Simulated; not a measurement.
# SnSi2H3O at 2 levels of theory: results, times and hardware

SnSi2H3O (SMILES [OH][Sn-]=[Si]=[SiH2]) has 7 atoms, and is taken here with a charge of −1 and with spin multiplicity 1. A run at the r²SCAN-D4/def2-SVPD level (127 basis functions) needed 8.2 s, on 2 threads of an AMD EPYC (Zen 3). Every run below took under ten seconds.

Neighbour distances include: Sn–Si 2.20 Å, Sn–O 1.97 Å, Si–Si 1.86 Å, Si–H 1.39 to 1.40 Å. Single points, computed with an electronic-structure code. Each one ran with 2 threads of an AMD EPYC (Zen 3).

| Method | Basis | Energy (hartree) | Wall time | Notes |
| --- | --- | --- | --- | --- |
| r²SCAN-D4 | def2-SVPD (127 functions) | −869.96562 | 8.2 s | no search from other starts; core potential |
| HF | STO-3G (53 functions) | −6609.70594 | 3.9 s |  |

No ratio is drawn from the two times, since the runs differ in settings.

The r²SCAN-D4/def2-SVPD run was launched with `dft run input.yaml --threads 2 --pin off --max-ram 4350MiB --events-out events.jsonl --progress --plain --runs-dir runs`.

Times are wall-clock times, each measured once on a shared host, where other jobs can slow it. The program was a development build of December 2026, and later builds may differ in speed. Unless noted, its times include a search for a lower state from other starts. The results hold for the settings shown, and need not be converged.
